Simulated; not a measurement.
Timings for InHOF2: B97M-V and PBE0

InHOF2 has 5 atoms, and is taken here with a charge of −1 and with spin multiplicity 2. A run at the PBE0/def2-TZVPD level (185 basis functions) finished in 5.4 s, on 2 threads of an Intel Xeon Platinum 8375C (Ice Lake).

Neighbour distances: In–F 1.94 to 1.95 Å, In–O 1.97 Å, O–H 0.97 Å. Single point, run with an electronic-structure code. Settings: def2-TZVPD (185 functions); unrestricted; no search from other starts; core potential. PBE0 took 5.4 s on 2 threads of an Intel Xeon Platinum 8375C (Ice Lake). Result: energy −465.61635 hartree.

Another geometry was used too. Neighbour distances: In–F 1.69 to 2.29 Å, In–O 2.25 Å, O–H 1.12 Å. The geometry need not be a minimum. Single point with forces, run with an electronic-structure code. Settings: def2-TZVPD (185 functions); unrestricted; core potential. B97M-V took 10 s on 4 threads of an Arm Neoverse V1. Result: energy −465.72800 hartree.

The PBE0 run was launched with:
    dft run input.yaml --threads 2 --pin off --max-ram 5220MiB --events-out events.jsonl --progress --plain --runs-dir runs

Each time is the wall time of a single run on a host shared with other jobs, which makes it rough. The times of the program are those of a development build of December 2026. Unless noted, its times include a search for a lower state from other starts. Results belong to these settings; their convergence is not shown here.
